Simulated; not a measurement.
# Si31H36: results and run times by method

Si31H36 has 67 atoms, and is taken here with a charge of −1 and with spin multiplicity 2. A run at the PBE0-D4/def2-SVP level (738 basis functions) needed 27 s, on one NVIDIA H100 GPU and 4 threads of an AMD EPYC 7R13 (Zen 3).

Neighbour distances: Si–Si 2.34 to 2.36 Å, Si–H 1.51 Å. Single points, run with an electronic-structure code. Settings: def2-SVP (738 functions); unrestricted; no search from other starts; density fitting. Each run used one NVIDIA H100 GPU and 4 threads of an AMD EPYC 7R13 (Zen 3).
- PBE-D4 (started from an earlier run): 14 s; energy −8989.21160 hartree
- revPBE-D4 (started from an earlier run): 15 s; energy −8992.15947 hartree
- PBE0-D4: 27 s; energy −8990.11669 hartree

No ratio to PBE-D4 is drawn for PBE0-D4, since the runs differ in settings. The highest filled level lies above zero in at least one run, where the extra charge is then held only by the finite basis.

The PBE0-D4 run was launched with `dft run in.yaml --threads 4 --pin off --events-out ev --progress --plain --max-ram 46080MiB --backend cuda --devices 0, --max-vram 37GiB`.

Each time is the wall time of a single run on a shared host, where other jobs can slow it. Other jobs may have used the GPU too. The program was a development build of December 2026, and later builds may differ in speed. The results hold for the settings shown, and need not be converged.
